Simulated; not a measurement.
# How long does r²SCAN take for Co34Si?

The system is a supercell of composition Co34Si. A run at the r²SCAN level (35 atoms, 2×2×2 k mesh) finished in 4.5 min, on one NVIDIA H100 GPU and 2 threads of an AMD EPYC 7R13 (Zen 3). Every run below took under five minutes.

Cell: 35 atoms, edges of 7.477, 7.477 and 8.065 Å, angles of 90°, 90° and 120°, 11.16 Å³ per atom. Single points with forces, computed with an electronic-structure code. Settings: a 2×2×2 k mesh; spin-polarised. Each one ran with one NVIDIA H100 GPU and 2 threads of an AMD EPYC 7R13 (Zen 3).

| Method | Basis | Gap (eV) | Largest force (eV/Å) | Net moment (μB) | Wall time |
| --- | --- | --- | --- | --- | --- |
| LDA | PAW (an earlier set), 420 eV | none | 0.224 | 52.53 | 28 s |
| PBEsol | PAW (an earlier set), 420 eV | none | 0.124 | 53.06 | 38 s |
| r²SCAN | PAW (an earlier set), 500 eV | none | 0.257 | 57.87 | 4.5 min |

No ratio to LDA is drawn for r²SCAN, since the runs differ in settings.

Each time is the wall time of a single run on a host shared with other jobs, which makes it rough. Other jobs may have used the GPU too. The times of the program are those of a development build of December 2026. With spin, its times can include a search for a lower state. The 2×2×2 mesh is coarse, and a denser one would cost more. Some runs may not have reached the lowest state. Results belong to these settings; their convergence is not shown here.
